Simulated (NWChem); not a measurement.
# C3H5Cl: results and run times by method

C3H5Cl has 9 atoms, and is taken here with a charge of −1 and with spin multiplicity 2. A run at the PBE0/def2-SVP level (85 basis functions) finished in 54 s in NWChem, on 1 thread of an Intel Xeon 6975P-C (Granite Rapids). Every run below took under five minutes.

Neighbour distances: C–C 1.31 to 1.52 Å, C–H 1.08 to 1.09 Å. No bond of normal length joins C3H5 and Cl, which come within 2.40 Å. Single points with forces, computed with NWChem 7.3.0. Settings: unrestricted.

| Method | Basis | Energy (hartree) | Wall time | Hardware | Notes |
| --- | --- | --- | --- | --- | --- |
| HF | def2-SVP (85 functions) | −575.70394 | 18 s | 1 thread, Intel Xeon 6975P-C (Granite Rapids) |  |
| B3LYP | 6-31G* (74 functions) | −577.47193 | 66 s | 1 thread, Intel Xeon Platinum 8252C (Skylake/Cascade Lake) | Cartesian functions |
| PBE0 | def2-SVP (85 functions) | −576.93071 | 54 s | 1 thread, Intel Xeon 6975P-C (Granite Rapids) |  |

No ratio to HF/def2-SVP is drawn for B3LYP/6-31G* or PBE0/def2-SVP, since the runs differ in hardware or settings. The highest filled level lies above zero in at least one run, where the extra charge is then held only by the finite basis.

The PBE0/def2-SVP run was launched with `nwchem work.nw > work.out`.

Each time is the wall time of a single run on a shared host, where other jobs can slow it. The results hold for the settings shown, and need not be converged.
